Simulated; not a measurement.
How long does PBE0 take for C2H3FHfO2?

C2H3FHfO2 has 9 atoms, and is taken here as neutral and with spin multiplicity 1. A geometry optimisation at the PBE0-D4/def2-TZVP level (213 basis functions) took 51 s, on 4 threads of an Arm Neoverse V2. Every run below took under a minute.

Neighbour distances at the start include: Hf–F 1.91 Å, Hf–O 1.88 Å, Hf–C 2.18 Å, C–C 1.21 Å. Geometry optimisations, run with an electronic-structure code. Settings: core potential.

Method   Basis                      Energy (hartree)  Dipole (D)  Wall time  Hardware                    Notes
LDA      def2-SVP (117 functions)   −373.69583        2.99        28 s       2 threads, Arm Neoverse N1  no search from other starts
PBE0-D4  def2-TZVP (213 functions)  −376.28019        2.95        51 s       4 threads, Arm Neoverse V2

No ratio is drawn from the two times, since the runs differ in hardware and settings.

The PBE0-D4/def2-TZVP run was launched with:
    dft run in.yaml --threads 4 --pin off --events-out ev --progress --plain --max-ram 10444MiB

Times are wall-clock times, each measured once on a shared host, where other jobs can slow it. The program was a development build of December 2026, and later builds may differ in speed. Unless noted, its times include a search for a lower state from other starts. The results hold for the settings shown, and need not be converged.
